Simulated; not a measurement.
# The cost of calculations on C4H4OS2

C4H4OS2 (SMILES Sc1ccc(S)o1) has 11 atoms, and is taken here as neutral and with spin multiplicity 1. A run at the CCSD(T)/def2-SVP level (126 basis functions) needed 39 s, on 2 threads of an Intel Xeon at 2.5 GHz (Skylake/Cascade Lake).

Neighbour distances include: C–S 1.75 to 1.76 Å, C–O 1.35 to 1.38 Å, C–C 1.37 to 1.43 Å, S–H 1.35 to 1.36 Å. Single points, run with an electronic-structure code. Each one ran with 2 threads of an Intel Xeon at 2.5 GHz (Skylake/Cascade Lake).
- MP2 (def2-TZVPP, 295 functions; 15 frozen orbitals): 37 s; energy −1025.00450 hartree, correlation energy −1.21246 hartree
- CCSD(T) (def2-SVP, 126 functions; 15 frozen orbitals): 39 s; energy −1024.30434 hartree, correlation energy −1.05211 hartree

No ratio is drawn from the two times, since the runs differ in settings.

Another geometry was used too. Neighbour distances include: C–S 1.75 Å, C–O 1.35 Å, C–C 1.36 to 1.42 Å, S–H 1.33 Å. Single point, run with an electronic-structure code. Settings: def2-SVP (126 functions); no search from other starts. r²SCAN-D4 took 5.4 s on 2 threads of an Intel Xeon at 2.5 GHz (Skylake/Cascade Lake). Result: energy −1025.80608 hartree, HOMO–LUMO gap 4.27 eV.

The CCSD(T)/def2-SVP run was launched with `dft run input.yaml --threads 2 --pin off --max-ram 5220MiB --events-out events.jsonl --progress --plain --runs-dir runs`.

Each time is the wall time of a single run on a shared host, where other jobs can slow it. The times of the program are those of a development build of December 2026. Unless noted, its times include a search for a lower state from other starts. Results belong to these settings; their convergence is not shown here.
